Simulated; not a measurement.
# BeCdTe2: results and run times by method

The system is a crystal of composition BeCdTe2. A run at the G₀W₀@PBE level (4 atoms, 4×4×2 k mesh) finished in 21 min, on 2 threads of an Arm Neoverse V1.

Cell: 4 atoms, space group P-4m2, edges of 4.259, 4.259 and 6.287 Å, angles of 90°, 28.51 Å³ per atom. Single points, computed with an electronic-structure code. Settings: no spin polarisation.

| Method | Basis | k mesh | Gap (eV) | Pressure (GPa) | Largest force (eV/Å) | Wall time | Hardware | Notes |
| --- | --- | --- | --- | --- | --- | --- | --- | --- |
| PBE | PAW, 420 eV | 6×6×4 | 1.57 | 0.7 | 0.130 | 7.2 s | 2 threads, Arm Neoverse V1 | also forces, stress and bands on a path |
| r²SCAN | PAW, 500 eV | 6×6×4 | 1.96 | 0.0 | 0.000 | 14 s | 2 threads, Arm Neoverse V1 | also forces, stress and bands on a path |
| HSE06 | PAW, 420 eV | 4×4×2 | 2.38 | −0.2 | 0.080 | 29 s | 4 threads, Arm Neoverse V2 | also forces, stress and bands on a path |
| PBE0 | PAW, 420 eV | 4×4×4 | 3.04 | −0.3 | 0.060 | 78 s | 2 threads, Intel Xeon 6975P-C (Granite Rapids) | also forces, stress, bands on a path and fields on a grid |
| G₀W₀@HSE06 | PAW, 420 eV | 4×4×2 | 2.77 | – | – | 11 min | 2 threads, Arm Neoverse V1 | 428 empty bands; screening to 140 eV; contour deformation |
| G₀W₀@LDA | PAW, 420 eV | 4×4×2 | 2.29 | – | – | 5.8 min | 2 threads, Arm Neoverse V1 | 428 empty bands; screening to 140 eV; contour deformation |
| G₀W₀@PBE | PAW, 420 eV | 4×4×2 | 2.40 | – | – | 21 min | 2 threads, Arm Neoverse V1 | 787 empty bands; screening to 210 eV; contour deformation |

No ratio to PBE is drawn for the higher levels, since the runs differ in hardware or settings. The 2.77 eV of G₀W₀@HSE06 is a quasiparticle gap; its starting point has 2.38 eV.

Starting cell: 4 atoms, space group P-4m2, edges of 4.278, 4.278 and 6.322 Å, angles of 90°, 28.92 Å³ per atom. Relaxation of cell and atoms, computed with an electronic-structure code. Further output: fields on a grid. Settings: plane waves to 500 eV with PAW; a 6×6×4 k mesh; no spin polarisation. r²SCAN took 27 s on 2 threads of an Intel Xeon 6975P-C (Granite Rapids). Result: relaxed volume 28.51 Å³/atom, gap 1.96 eV.

The G₀W₀@PBE run was launched with `dft run input.yaml --threads 2 --pin off --max-ram 3686MiB --backend cpu --events-out ev --progress --plain --runs-dir out`.

Each time is the wall time of a single run on a host shared with other jobs, which makes it rough. The times of the program are those of a development build of December 2026. Gaps are read on the k mesh, which can miss the band edges. Results belong to these settings; their convergence is not shown here.
